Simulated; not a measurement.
# How long does CCSD(T) take for C3H7CuN2Si?

C3H7CuN2Si has 14 atoms, and is taken here as neutral and with spin multiplicity 1. A run at the CCSD(T)/def2-SVP level (154 basis functions) took 70 s, on 4 threads of an Arm Neoverse N1, building on an earlier run. Every run below took under five minutes.

Neighbour distances include: Cu–Si 2.25 Å, Cu–N 1.92 Å, N–N 1.35 Å, C–N 1.34 to 1.35 Å. Single points, run with an electronic-structure code. Settings: no search from other starts; started from an earlier run. Hardware for each run: 4 threads of an Arm Neoverse N1.

| Method | Basis | Energy (hartree) | Correlation energy (hartree) | HOMO–LUMO gap (eV) | Dipole (D) | Wall time | Notes |
| --- | --- | --- | --- | --- | --- | --- | --- |
| BLYP-D4 | def2-TZVP (279 functions) | −2158.19506 | – | 2.98 | – | 7.5 s |  |
| PBE-D4 | def2-TZVP (279 functions) | −2157.49872 | – | 2.97 | 8.70 | 8.0 s | also forces |
| r²SCAN-D4 | def2-TZVP (279 functions) | −2157.98894 | – | 3.19 | – | 14 s |  |
| PBE0-D4 | def2-TZVP (279 functions) | −2157.52564 | – | 4.77 | – | 13 s |  |
| ωB97M-V | def2-TZVP (279 functions) | −2157.94196 | – | 8.96 | – | 31 s |  |
| B2PLYP | def2-TZVP (279 functions) | −2157.53101 | – | – | – | 19 s | 19 frozen orbitals |
| MP2 | def2-TZVP (279 functions) | −2155.96784 | −1.46355 | – | – | 12 s | 19 frozen orbitals |
| CCSD(T) | def2-SVP (154 functions) | −2155.15298 | −1.22659 | – | – | 70 s | 19 frozen orbitals |

No ratio to PBE-D4/def2-TZVP is drawn for the higher levels, since the runs differ in settings.

The CCSD(T)/def2-SVP run was launched with `dft run in.yaml --threads 4 --pin off --events-out ev --progress --plain --max-ram 4787MiB`.

Times are wall-clock times, each measured once on a host shared with other jobs, which makes it rough. The times of the program are those of a development build of December 2026. Results belong to these settings; their convergence is not shown here.
